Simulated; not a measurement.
# How long does PBE0 take for HfNH3F4?

HfNH3F4 has 9 atoms, and is taken here as neutral and with spin multiplicity 1. A geometry optimisation at the PBE0/def2-SVP level (117 basis functions) needed 41 s, on 2 threads of an Arm Neoverse V1. Every run below took under a minute.

Neighbour distances at the start: Hf–F 1.90 to 1.95 Å, N–H 1.02 to 1.04 Å. No bond of normal length joins HfF4 and NH3, which come within 2.13 Å. Geometry optimisation, computed with an electronic-structure code. Settings: def2-SVP (117 functions); core potential. PBE0 took 41 s on 2 threads of an Arm Neoverse V1. Result: energy −503.51617 hartree, dipole 5.85 D.

Neighbour distances at the start: Hf–F 1.91 to 2.20 Å, N–H 1.03 Å. No bond of normal length joins HfF4 and NH3, which come within 2.18 Å. Geometry optimisation, run with an electronic-structure code. Settings: def2-SVP (117 functions); core potential. revPBE-D4 took 28 s on 2 threads of an Intel Xeon Platinum 8488C (Sapphire Rapids). Result: energy −503.88475 hartree, dipole 5.69 D.

The PBE0 run was launched with `dft run input.yaml --threads 2 --pin off --max-ram 3072MiB --backend cpu --events-out ev --progress --plain --runs-dir out`.

Times are wall-clock times, each measured once on a shared host, where other jobs can slow it. The times of the program are those of a development build of December 2026. Unless noted, its times include a search for a lower state from other starts. Results belong to these settings; their convergence is not shown here.
